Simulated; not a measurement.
# The cost of calculations on BN2H3F2

BN2H3F2 (SMILES NNB(F)F) has 8 atoms, and is taken here as neutral and with spin multiplicity 1. A run at the MP2/def2-TZVPP level (197 basis functions) needed 2.9 s, on 1 thread of an AMD EPYC 9R45 (Zen 5).

Neighbour distances: B–F 1.33 Å, N–N 1.40 Å, B–N 1.40 Å, N–H 1.01 to 1.02 Å. Single points, computed with an electronic-structure code. Each one ran with 1 thread of an AMD EPYC 9R45 (Zen 5).

| Method | Basis | Energy (hartree) | Correlation energy (hartree) | HOMO–LUMO gap (eV) | Dipole (D) | Wall time | Notes |
| --- | --- | --- | --- | --- | --- | --- | --- |
| PBE0 | def2-TZVPD (218 functions) | −335.77445 | – | 7.89 | 1.42 | 5.1 s | also forces |
| MP2 | def2-TZVPP (197 functions) | −335.50058 | −1.00833 | – | – | 2.9 s | 5 frozen orbitals |
| CCSD(T) | def2-SVP (85 functions) | −334.90669 | −0.82505 | – | – | 4.8 s | 5 frozen orbitals |

No ratio to PBE0/def2-TZVPD is drawn for MP2/def2-TZVPP or CCSD(T)/def2-SVP, since the runs differ in settings.

Another geometry was used too. Neighbour distances: B–F 1.33 Å, N–N 1.42 Å, B–N 1.38 Å, N–H 1.01 to 1.02 Å. Single point, computed with an electronic-structure code. Settings: def2-SVP (85 functions); no search from other starts. r²SCAN-D4 took 0.92 s on 1 thread of an AMD EPYC 9R45 (Zen 5). Result: energy −335.55409 hartree, HOMO–LUMO gap 7.22 eV.

The MP2/def2-TZVPP run was launched with `dft run input.yaml --threads 1 --pin off --max-ram 2610MiB --events-out events.jsonl --progress --plain --runs-dir runs`.

Each time is the wall time of a single run on a shared host, where other jobs can slow it. The times of the program are those of a development build of December 2026. Unless noted, its times include a search for a lower state from other starts. Results belong to these settings; their convergence is not shown here.
